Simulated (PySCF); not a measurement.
# Timings for C6H10Cl2: CAM-B3LYP and PBE0

C6H10Cl2 (SMILES ClC1CCCCC1Cl) has 18 atoms, and is taken here as neutral and with spin multiplicity 1. An NMR calculation at the PBE0/6-311G** level (220 basis functions) needed 25 s in PySCF, on 1 thread of an AMD EPYC 9R14 (Zen 4). Every run below took under a minute.

Neighbour distances: C–Cl 1.79 Å, C–C 1.52 to 1.53 Å, C–H 1.09 Å. NMR calculations, computed with PySCF 2.14.0 (with in-house routines). Settings: density fitting. Each one ran with 1 thread of an AMD EPYC 9R14 (Zen 4).
- CAM-B3LYP (pcSseg-1, 200 functions; continuum solvent, chloroform): 31 s; mean C shielding 140.8 ppm, mean H shielding 29.48 ppm, HOMO–LUMO gap 11.40 eV
- PBE0 (6-311G**, 220 functions): 25 s; mean C shielding 146.5 ppm, mean H shielding 29.80 ppm, HOMO–LUMO gap 8.70 eV

No ratio is drawn from the two times, since the runs differ in settings.

Times are wall-clock times, each measured once on a shared host, where other jobs can slow it. The results hold for the settings shown, and need not be converged.
